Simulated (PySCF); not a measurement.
Timings for C3H10Ge2Si: CAM-B3LYP and PBE0

C3H10Ge2Si (SMILES CC#[C][GeH2][GeH2][SiH3]) has 16 atoms, and is taken here as neutral and with spin multiplicity 1. An NMR calculation at the PBE0/pcSseg-1 level (207 basis functions) needed 55 s in PySCF, on 1 thread of an Arm Neoverse N1. Every run below took under five minutes.

Neighbour distances include: Ge–Ge 2.42 Å, Ge–Si 2.38 Å, Ge–C 1.90 Å, C–C 1.22 to 1.45 Å. NMR calculations, computed with PySCF 2.14.0 (with in-house routines). Settings: pcSseg-1 (207 functions); density fitting. Each run used 1 thread of an Arm Neoverse N1.

Method     Mean C shielding (ppm)  Mean H shielding (ppm)  HOMO–LUMO gap (eV)  Wall time  Notes
CAM-B3LYP  115.5                   28.12                   9.49                77 s
PBE0       117.7                   27.98                   7.25                55 s       also field gradients

No ratio is drawn from the two times, since the runs differ in settings.

Each time is the wall time of a single run on a shared host, where other jobs can slow it. The results hold for the settings shown, and need not be converged.
